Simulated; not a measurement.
# Al3SiCN3 at 2 levels of theory: results, times and hardware

The system is a periodic cell of composition Al3SiCN3. A run at the HSE06 level (96 atoms, 1×1×1 k mesh) took 3.9 min, on 7 threads of an Arm Neoverse V2. Every run below took under five minutes.

Cell: 96 atoms, space group P1, edges of 9.383, 10.785 and 9.981 Å, angles of 90°, 10.52 Å³ per atom. Single points with forces, populations and analysis of states, run with an electronic-structure code. Settings: a 1×1×1 k mesh; no spin polarisation. Each one ran with 7 threads of an Arm Neoverse V2.
- r²SCAN (plane waves to 500 eV with PAW): 33 s; gap 2.65 eV, largest force 0.260 eV/Å
- HSE06 (plane waves to 420 eV with PAW): 3.9 min; gap 3.29 eV, largest force 0.297 eV/Å

No ratio is drawn from the two times, since the runs differ in settings.

Each time is the wall time of a single run on a host shared with other jobs, which makes it rough. The program was a development build of December 2026, and later builds may differ in speed. Gaps are read on the k mesh, which can miss the band edges. Results belong to these settings; their convergence is not shown here.
